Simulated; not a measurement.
# CH6F2SiSn at 8 levels of theory: results, times and hardware

CH6F2SiSn (SMILES F[SiH2][CH2][SnH2][F]) has 11 atoms, and is taken here as neutral and with spin multiplicity 1. A run at the CCSD(T)/def2-TZVPP level (269 basis functions) finished in 4.4 s, on one NVIDIA H100 GPU and 2 threads of an AMD EPYC 7R13 (Zen 3). Every run below took under a minute.

Neighbour distances include: Sn–F 1.93 Å, Sn–C 2.13 Å, Si–F 1.61 Å, Si–C 1.86 Å. Single points, run with an electronic-structure code. Settings: core potential.

| Method | Basis | Energy (hartree) | Correlation energy (hartree) | HOMO–LUMO gap (eV) | Dipole (D) | Wall time | Hardware | Notes |
| --- | --- | --- | --- | --- | --- | --- | --- | --- |
| PBE-D4 | def2-TZVPP (269 functions) | −744.99819 | – | 5.89 | 3.15 | 4.2 s | 2 threads, AMD EPYC 7R13 (Zen 3) | also forces |
| r²SCAN-D4 | def2-TZVPP (269 functions) | −745.35043 | – | 6.55 | 3.25 | 7.5 s | 2 threads, AMD EPYC 7R13 (Zen 3) | also forces |
| B3LYP-D4 | def2-TZVPP (269 functions) | −745.51501 | – | 7.50 | 3.27 | 9.5 s | 2 threads, AMD EPYC 7R13 (Zen 3) | also forces |
| PBE0-D4 | def2-TZVPP (269 functions) | −745.04622 | – | 7.98 | – | 6.0 s | 2 threads, AMD EPYC 7R13 (Zen 3) |  |
| ωB97M-V | def2-TZVPP (269 functions) | −745.25276 | – | 11.66 | 3.33 | 21 s | 2 threads, AMD EPYC 7R13 (Zen 3) | also forces |
| B2PLYP | def2-TZVPP (269 functions) | −744.92648 | – | – | – | 12 s | 2 threads, AMD EPYC 7R13 (Zen 3) | 12 frozen orbitals |
| MP2 | def2-QZVPP (503 functions) | −744.17156 | −1.41381 | – | – | 3.8 s | 1 × NVIDIA H100 + 2 threads, AMD EPYC 7R13 (Zen 3) | 12 frozen orbitals |
| CCSD(T) | def2-TZVPP (269 functions) | −743.92887 | −1.19472 | – | – | 4.4 s | 1 × NVIDIA H100 + 2 threads, AMD EPYC 7R13 (Zen 3) | 12 frozen orbitals |

With matching settings and hardware, r²SCAN-D4/def2-TZVPP took about 1.8 times as long as PBE-D4/def2-TZVPP, and ωB97M-V/def2-TZVPP about 4.9 times. No ratio to PBE-D4/def2-TZVPP is drawn for some of the others, since the runs differ in hardware or settings.

Neighbour distances at the start include: Sn–F 1.97 Å, Sn–C 2.17 Å, Si–F 1.64 Å, Si–C 1.87 Å. Geometry optimisation, computed with an electronic-structure code. Settings: def2-TZVP (216 functions); core potential. PBE0-D4 took 38 s on one NVIDIA H100 GPU and 2 threads of an AMD EPYC 7R13 (Zen 3). Result: energy −745.04465 hartree, dipole 3.32 D.

The CCSD(T)/def2-TZVPP run was launched with `dft run in.yaml --threads 2 --pin off --events-out ev --progress --plain --max-ram 22528MiB --backend cuda --devices 0, --max-vram 18GiB`.

Each time is the wall time of a single run on a shared host, where other jobs can slow it. Other jobs may have used the GPU too. The times of the program are those of a development build of December 2026. Unless noted, its times include a search for a lower state from other starts. Results belong to these settings; their convergence is not shown here.
